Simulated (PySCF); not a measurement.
How long does CAM-B3LYP take for LuHO2?

LuHO2 has 4 atoms, and is taken here as neutral and with spin multiplicity 1. A run at the CAM-B3LYP level (66 basis functions) finished in 2.3 s in PySCF, on 2 threads of an Arm Neoverse V2, building on an earlier run. Every run below took under ten seconds.

Neighbour distances: Lu–O 1.81 to 2.01 Å, O–H 0.96 Å. Single points with forces, computed with PySCF 2.14.0. Settings: Lu lcecp-1-SVP with ECP60, O def2-SVP, H def2-SVP (66 functions); density fitting; 14 f electrons in the core, outside the multiplicity; started from an earlier run. Each one ran with 2 threads of an Arm Neoverse V2.

Method     Energy (hartree)  HOMO–LUMO gap (eV)  Dipole (D)  Wall time
revPBE     −190.97506        1.96                5.59        2.1 s
CAM-B3LYP  −190.89909        5.87                6.48        2.3 s

No ratio is drawn from the two times, because of a start from an earlier run.

The CAM-B3LYP run was launched with:
    OMP_NUM_THREADS=2 python run.py

Times are wall-clock times, each measured once on a shared host, where other jobs can slow it. The results hold for the settings shown, and need not be converged.
